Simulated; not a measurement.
The cost of calculations on Be6O5

Be6O5 has 11 atoms, and is taken here as neutral and with spin multiplicity 1. A run at the CCSD(T)/def2-SVP level (124 basis functions) took 20 s, on 4 threads of an Intel Xeon Platinum 8488C (Sapphire Rapids), building on an earlier run.

Neighbour distances: Be–O 1.42 to 1.68 Å, Be–Be 2.08 to 2.24 Å. Single points, run with an electronic-structure code. Settings: no search from other starts; started from an earlier run. Each one ran with 4 threads of an Intel Xeon Platinum 8488C (Sapphire Rapids).

Method     Basis                      Energy (hartree)  Correlation energy (hartree)  HOMO–LUMO gap (eV)  Dipole (D)  Wall time  Notes
PBE-D4     def2-TZVP (269 functions)  −464.75940        –                             1.79                3.75        3.2 s      also forces
B97M-V     def2-TZVP (269 functions)  −465.34094        –                             1.88                –           7.0 s
r²SCAN-D4  def2-TZVP (269 functions)  −465.09904        –                             2.14                –           3.5 s
PBE0-D4    def2-TZVP (269 functions)  −464.77145        –                             3.07                –           5.0 s
ωB97M-V    def2-TZVP (269 functions)  −465.21195        –                             5.94                –           8.0 s
B2PLYP     def2-TZVP (269 functions)  −465.04091        –                             –                   –           7.5 s      5 frozen orbitals
MP2        def2-TZVP (269 functions)  −464.43677        −1.59681                      –                   –           6.5 s      5 frozen orbitals
CCSD(T)    def2-SVP (124 functions)   −463.38264        −1.14758                      –                   –           20 s       5 frozen orbitals

No ratio to PBE-D4/def2-TZVP is drawn for the higher levels, since the runs differ in settings.

The CCSD(T)/def2-SVP run was launched with:
    dft run in.yaml --threads 4 --pin off --events-out ev --progress --plain --max-ram 4787MiB

Each time is the wall time of a single run on a shared host, where other jobs can slow it. The times of the program are those of a development build of December 2026. Results belong to these settings; their convergence is not shown here.
